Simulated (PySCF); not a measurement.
# Timings for C3HF2N: KT3 and WP04

C3HF2N (SMILES N#CC(F)=CF) has 7 atoms, and is taken here as neutral and with spin multiplicity 1. An NMR calculation at the WP04/pcSseg-1 level (107 basis functions) finished in 20 s in PySCF, on 1 thread of an Intel Xeon at 2.5 GHz.

Neighbour distances: C–F 1.31 to 1.32 Å, C–N 1.16 Å, C–C 1.34 to 1.43 Å, C–H 1.09 Å. NMR calculations, run with PySCF 2.14.0 (with in-house routines). Settings: pcSseg-1 (107 functions); density fitting. Each run used 1 thread of an Intel Xeon at 2.5 GHz.
- KT3: 22 s; mean C shielding 57.4 ppm, mean H shielding 24.53 ppm, HOMO–LUMO gap 4.48 eV
- WP04 (continuum solvent, chloroform; also field gradients): 20 s; mean C shielding 35.7 ppm, mean H shielding 24.38 ppm, HOMO–LUMO gap 5.52 eV

No cost ratio is given, since the runs differ in settings.

Times are wall-clock times, each measured once on a shared host, where other jobs can slow it. The results hold for the settings shown, and need not be converged.
